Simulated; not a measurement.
# Timings for C2H4Cl2: PBE, CCSD(T) and more

C2H4Cl2 has 8 atoms, and is taken here as neutral and with spin multiplicity 1. A run at the CCSD(T)/def2-TZVPP level (202 basis functions) took 31 s, on 4 threads of a virtual AMD Turin.

Neighbour distances: C–Cl 1.73 Å, C–C 1.39 Å, C–H 1.08 to 1.29 Å. No bond of normal length joins Cl and C2H4Cl, which come within 1.76 Å. The geometry comes from a search for a transition state. Single points, computed with an electronic-structure code. Each one ran with 4 threads of a virtual AMD Turin.

| Method | Basis | Energy (hartree) | Correlation energy (hartree) | HOMO–LUMO gap (eV) | Wall time | Notes |
| --- | --- | --- | --- | --- | --- | --- |
| LDA | def2-TZVPP (202 functions) | −995.27323 | – | – | 1.1 s |  |
| PBE-D4 | def2-TZVPP (202 functions) | −998.51104 | – | – | 1.6 s |  |
| B97M-V | def2-TZVPP (202 functions) | −998.74234 | – | – | 4.6 s |  |
| r²SCAN-D4 | def2-TZVPP (202 functions) | −998.87511 | – | – | 2.5 s |  |
| HF | STO-3G (32 functions) | −986.10591 | – | – | 0.20 s |  |
| B3LYP-D4 | def2-TZVPP (202 functions) | −999.02559 | – | – | 2.2 s |  |
| PBE0-D4 | def2-TZVPP (202 functions) | −998.58586 | – | 4.27 | 2.1 s |  |
| ωB97M-V | def2-TZVPP (202 functions) | −998.88606 | – | – | 5.5 s |  |
| PBE-QIDH | def2-TZVPP (202 functions) | −998.39526 | – | – | 4.1 s | 12 frozen orbitals |
| MP2 | def2-QZVPP (374 functions) | −997.82753 | −0.79595 | – | 11 s | 12 frozen orbitals |
| RPA@PBE | def2-TZVPP (202 functions) | −998.17439 | −1.22895 | – | 3.4 s | 12 frozen orbitals |
| CCSD(T) | def2-TZVPP (202 functions) | −997.82097 | −0.81916 | – | 31 s | 12 frozen orbitals |

With matching settings and hardware, PBE-QIDH/def2-TZVPP took about 2.6 times as long as PBE-D4/def2-TZVPP, RPA@PBE/def2-TZVPP about 2.1 times and CCSD(T)/def2-TZVPP about 19 times. No ratio to PBE-D4/def2-TZVPP is drawn for MP2/def2-QZVPP, since the runs differ in settings.

The CCSD(T)/def2-TZVPP run was launched with `dft run in.yaml --threads 4 --pin off --events-out ev --progress --plain --max-ram 9574MiB`.

Each time is the wall time of a single run on a shared host, where other jobs can slow it. The times of the program are those of a development build of December 2026. Unless noted, its times include a search for a lower state from other starts. Results belong to these settings; their convergence is not shown here.
